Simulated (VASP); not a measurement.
# The cost of calculations on PtAgB2As

The system is a periodic cell of composition PtAgB2As. A run at the r²SCAN level (10 atoms, 4×5×5 k mesh) needed 8.1 min in VASP, with 1 MPI rank on an Intel Xeon.

Cell: 10 atoms, edges of 5.307, 3.406 and 7.397 Å, angles of 76.7°, 90° and 90°, 13.01 Å³ per atom. Single points with forces and stress, computed with VASP 6.6.1. Settings: a 4×5×5 k mesh; no spin polarisation. Hardware for each run: 1 MPI rank on an Intel Xeon.

| Method | Basis | Gap (eV) | Pressure (GPa) | Largest force (eV/Å) | Wall time | Notes |
| --- | --- | --- | --- | --- | --- | --- |
| PBE | PAW (Ag, As, B, Pt), 500 eV | none | 43.2 | 8.893 | 2.5 min | also fields on a grid |
| r²SCAN | PAW (Ag, As, B, Pt), 550 eV | none | 41.2 | 8.646 | 8.1 min |  |

No cost ratio is given, since the runs differ in settings. The forces show that the atoms are well away from equilibrium. The time of r²SCAN includes a first step with PBE, which took 2.6 min.

Each step of the r²SCAN run was launched with `mpirun -np 1 vasp_std > vasp.out`.

Each time is the wall time of a single run on a host shared with other jobs, which makes it rough. Results belong to these settings; their convergence is not shown here.
